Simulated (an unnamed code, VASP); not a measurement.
# The cost of calculations on PbIF

The system is a crystal of composition PbIF. A run at the HSE06 level (6 atoms, 4×4×2 k mesh) needed 19 s in the unnamed code, on 4 threads of an AMD EPYC 9R45 (Zen 5).

Cell: 6 atoms, space group P4/nmm, edges of 4.211, 4.211 and 8.893 Å, angles of 90°, 26.29 Å³ per atom. Single points with forces and stress, run with the unnamed code. Settings: no spin polarisation.

| Method | Basis | k mesh | Gap (eV) | Pressure (GPa) | Largest force (eV/Å) | Wall time | Hardware | Notes |
| --- | --- | --- | --- | --- | --- | --- | --- | --- |
| PBE | PAW, 420 eV | 4×4×2 | 1.81 | 2.5 | 0.250 | 0.66 s | 4 threads, AMD EPYC 9R45 (Zen 5) |  |
| r²SCAN | PAW, 500 eV | 6×6×4 | 2.18 | 1.0 | 0.028 | 17 s | 4 threads, Arm Neoverse N1 | also bands on a path |
| HSE06 | PAW, 420 eV | 4×4×2 | 2.62 | 1.4 | 0.126 | 19 s | 4 threads, AMD EPYC 9R45 (Zen 5) |  |
| PBE0 | PAW, 420 eV | 4×4×2 | 3.28 | 1.3 | 0.112 | 56 s | 1 × NVIDIA H100 + 2 threads, AMD EPYC 7R13 (Zen 3) | also bands on a path |

No ratio to PBE is drawn for r²SCAN, HSE06 or PBE0, because of different hardware or settings or a very short run. The gap is 0.81 eV wider with HSE06 than with PBE.

Starting cell: 6 atoms, space group P4/nmm, edges of 4.225, 4.225 and 8.774 Å, angles of 90°, 26.10 Å³ per atom. Relaxation of cell and atoms, run with VASP 6.6.1. Settings: plane waves to 600 eV with PAW (F, I, Pb_d); a 6×6×4 k mesh; no spin polarisation; r²SCAN. Result: relaxed volume 27.36 Å³/atom, gap 2.37 eV.

The HSE06 run was launched with `dft run input.yaml --threads 4 --pin off --max-ram 4608MiB --backend cpu --events-out ev --progress --plain --runs-dir out`.

Times are wall-clock times, each measured once on a shared host, where other jobs can slow it. Other jobs may have used the GPU too. The unnamed code was a development build of December 2026, and later builds may differ in speed. Gaps are read on the k mesh, which can miss the band edges. The results hold for the settings shown, and need not be converged.
